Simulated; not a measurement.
Timings for CH2Co: PBE, MRCISD+Q and more

CH2Co has 4 atoms, and is taken here with a charge of +1 and with spin multiplicity 1. A run at the MRCISD+Q(8,8)/def2-SVP level (55 basis functions) took 55 s, on 1 thread of an Arm Neoverse V1. Every run below took under five minutes.

Neighbour distances: Co–C 1.69 Å, C–H 1.10 Å. Single points, run with an electronic-structure code.

Method         Basis                       Energy (hartree)  Correlation energy (hartree)  Wall time  Hardware                                            Notes
PBE            def2-TZVPP (123 functions)  −1421.43028       –                             17 s       1 × NVIDIA H100 + 2 threads, AMD EPYC 7R13 (Zen 3)  unrestricted
r²SCAN         def2-TZVPP (123 functions)  −1421.67142       –                             25 s       1 × NVIDIA H100 + 2 threads, AMD EPYC 7R13 (Zen 3)  unrestricted
HF             def2-TZVPP (123 functions)  −1420.04755       –                             62 s       1 thread, AMD EPYC 7R13 (Zen 3)                     unrestricted
B3LYP          def2-TZVPP (123 functions)  −1421.74808       –                             22 s       1 × NVIDIA H100 + 2 threads, AMD EPYC 7R13 (Zen 3)  unrestricted
PBE0           def2-TZVPP (123 functions)  −1421.41893       –                             16 s       1 × NVIDIA H100 + 2 threads, AMD EPYC 7R13 (Zen 3)  unrestricted
ωB97M-V        def2-TZVPP (123 functions)  −1421.59756       –                             26 s       1 × NVIDIA H100 + 2 threads, AMD EPYC 7R13 (Zen 3)  unrestricted
B2PLYP         def2-TZVPP (123 functions)  −1421.37699       –                             20 s       1 × NVIDIA H100 + 2 threads, AMD EPYC 7R13 (Zen 3)  10 frozen orbitals; unrestricted
RPA@PBE        def2-TZVPP (123 functions)  −1420.73775       −0.83914                      32 s       1 × NVIDIA H100 + 2 threads, AMD EPYC 7R13 (Zen 3)  10 frozen orbitals; unrestricted
MRCISD+Q(8,8)  def2-SVP (55 functions)     −1420.14968       –                             55 s       1 thread, Arm Neoverse V1                           frozen core

No ratio to PBE/def2-TZVPP is drawn for the higher levels, because of different hardware or settings or searches for a lower state. ⟨S²⟩ of the unrestricted determinant reaches 1.83, against 0.00 for a pure spin state. A busy host probably lengthened the runs of PBE/def2-TZVPP and PBE0/def2-TZVPP.

The MRCISD+Q(8,8)/def2-SVP run was launched with:
    dft run in.yaml --threads 1 --pin off --events-out ev --progress --plain --max-ram 2393MiB

Each time is the wall time of a single run on a host shared with other jobs, which makes it rough. Other jobs may have used the GPU too. The times of the program are those of a development build of December 2026. Unless noted, its times include a search for a lower state from other starts. Results belong to these settings; their convergence is not shown here.
